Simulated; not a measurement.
# What PBE and CCSD(T) cost for SeS2

SeS2 has 3 atoms, and is taken here as neutral and with spin multiplicity 5, which need not be its ground state. A run at the CCSD(T)/def2-TZVPP level (132 basis functions) took 14 s, on 4 threads of an Arm Neoverse V1, building on an earlier run. Every run below took under a minute.

Neighbour distances: S–S 1.89 Å. No bond of normal length joins S2 and Se, which come within 3.44 Å. Single points, computed with an electronic-structure code. Settings: unrestricted; no search from other starts; started from an earlier run. Each one ran with 4 threads of an Arm Neoverse V1.

| Method | Basis | Energy (hartree) | Correlation energy (hartree) | Wall time | Notes |
| --- | --- | --- | --- | --- | --- |
| PBE-D4 | def2-TZVP (122 functions) | −3197.18883 | – | 4.0 s |  |
| r²SCAN-D4 | def2-TZVP (122 functions) | −3197.82115 | – | 7.0 s |  |
| r²SCAN0-D4 | def2-TZVP (122 functions) | −3197.80570 | – | 8.0 s |  |
| ωB97M-V | def2-TZVP (122 functions) | −3197.70778 | – | 20 s |  |
| ωB97X-V | def2-TZVP (122 functions) | −3197.52937 | – | 16 s |  |
| B2PLYP | def2-TZVP (122 functions) | −3197.25493 | – | 26 s | 19 frozen orbitals |
| MP2 | def2-TZVP (122 functions) | −3195.43370 | −0.52390 | 1.9 s | 19 frozen orbitals |
| RPA@PBE | def2-TZVP (122 functions) | −3195.74278 | −0.87791 | 2.8 s | 19 frozen orbitals |
| CCSD(T) | def2-TZVPP (132 functions) | −3195.50338 | −0.59349 | 14 s | 19 frozen orbitals |

No ratio to PBE-D4/def2-TZVP is drawn for the higher levels, because of different settings or a start from an earlier run.

The CCSD(T)/def2-TZVPP run was launched with `dft run in.yaml --threads 4 --pin off --events-out ev --progress --plain --max-ram 3916MiB`.

Each time is the wall time of a single run on a host shared with other jobs, which makes it rough. The program was a development build of December 2026, and later builds may differ in speed. The results hold for the settings shown, and need not be converged.
